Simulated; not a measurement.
# GeSiH4F: results and run times by method

GeSiH4F (SMILES F[SiH+][GeH3]) has 7 atoms, and is taken here with a charge of +1 and with spin multiplicity 1. A run at the CCSD(T)/def2-TZVPP level (177 basis functions) finished in 88 s, on 2 threads of an Arm Neoverse N1. Every run below took under five minutes.

Neighbour distances: Ge–Si 2.42 Å, Si–F 1.55 Å, Ge–H 1.52 to 1.53 Å, Si–H 1.48 Å. Single points, computed with an electronic-structure code. Settings: def2-TZVPP (177 functions). Each run used 2 threads of an Arm Neoverse N1.

| Method | Energy (hartree) | Correlation energy (hartree) | HOMO–LUMO gap (eV) | Wall time | Notes |
| --- | --- | --- | --- | --- | --- |
| PBE-D4 | −2467.96711 | – | – | 2.8 s |  |
| r²SCAN-D4 | −2468.45031 | – | – | 7.0 s |  |
| B3LYP-D4 | −2468.60802 | – | – | 4.7 s |  |
| PBE0-D4 | −2468.04925 | – | 5.89 | 4.4 s |  |
| ωB97M-V | −2468.35822 | – | – | 16 s |  |
| CCSD(T) | −2466.53466 | −0.65020 | – | 88 s | 15 frozen orbitals |

With matching settings and hardware, r²SCAN-D4 took about 2.5 times as long as PBE-D4, ωB97M-V about 5.5 times and CCSD(T) about 31 times.

Another geometry was used too. Neighbour distances: Ge–Si 2.42 Å, Si–F 1.59 Å, Ge–H 1.52 to 1.53 Å, Si–H 1.48 Å. Single points, computed with an electronic-structure code. Settings: def2-TZVP (140 functions). Each one ran with 1 thread of an Intel Xeon Platinum 8259CL (Cascade Lake).

| Method | Energy (hartree) | Correlation energy (hartree) | Wall time | Notes |
| --- | --- | --- | --- | --- |
| PBE | −2467.96211 | – | 3.9 s |  |
| HF | −2465.88155 | – | 2.5 s |  |
| MP2 | −2466.47265 | −0.59108 | 5.4 s | 15 frozen orbitals |

With matching settings and hardware, MP2 took about 1.4 times as long as PBE.

The CCSD(T)/def2-TZVPP run was launched with `dft run in.yaml --threads 2 --pin off --events-out ev --progress --plain --max-ram 4352MiB`.

Times are wall-clock times, each measured once on a host shared with other jobs, which makes it rough. The program was a development build of December 2026, and later builds may differ in speed. Unless noted, its times include a search for a lower state from other starts. The results hold for the settings shown, and need not be converged.
